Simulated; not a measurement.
# What ωB97X and B2PLYP cost for C3H5Al

C3H5Al (SMILES C#[C][AlH][CH3]) has 9 atoms, and is taken here as neutral and with spin multiplicity 3, which need not be its ground state. A run at the B2PLYP/pcseg-2 level (194 basis functions) needed 34 s, on 2 threads of an AMD EPYC 7R13 (Zen 3). Every run below took under a minute.

Neighbour distances: Al–C 1.91 to 1.94 Å, C–C 1.21 Å, Al–H 1.58 Å, C–H 1.07 to 1.10 Å. Single points with forces, computed with an electronic-structure code. Settings: unrestricted. Each one ran with 2 threads of an AMD EPYC 7R13 (Zen 3).
- ωB97X (def2-TZVP, 160 functions): 48 s; energy −359.53117 hartree, dipole 2.50 D
- B2PLYP (pcseg-2, 194 functions; 8 frozen orbitals): 34 s; energy −359.34461 hartree

No ratio is drawn from the two times, since the runs differ in settings.

The B2PLYP/pcseg-2 run was launched with `dft run in.yaml --threads 2 --pin off --events-out ev --progress --plain --max-ram 20480MiB --backend cpu`.

Each time is the wall time of a single run on a host shared with other jobs, which makes it rough. The times of the program are those of a development build of December 2026. Unless noted, its times include a search for a lower state from other starts. Results belong to these settings; their convergence is not shown here.
